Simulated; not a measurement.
# The cost of calculations on In5P5

In5P5 has 10 atoms, and is taken here with a charge of −1 and with spin multiplicity 2. A run at the PBE0-D4/def2-SVP level (220 basis functions) took 34 s, on 4 threads of an Arm Neoverse V2, building on an earlier run. Every run below took under a minute.

Neighbour distances: In–In 3.07 to 3.41 Å, In–P 2.66 to 3.02 Å, P–P 2.21 to 2.25 Å. Single points, computed with an electronic-structure code. Settings: def2-SVP (220 functions); unrestricted; no search from other starts; core potential; started from an earlier run. Hardware for each run: 4 threads of an Arm Neoverse V2.
- PBE-D4: 15 s; energy −2656.56841 hartree
- PBE0-D4: 34 s; energy −2656.66847 hartree

No ratio is drawn from the two times, because of a start from an earlier run.

The PBE0-D4 run was launched with `dft run in.yaml --threads 4 --pin off --events-out ev --progress --plain --max-ram 6963MiB`.

Each time is the wall time of a single run on a host shared with other jobs, which makes it rough. The times of the program are those of a development build of December 2026. Results belong to these settings; their convergence is not shown here.
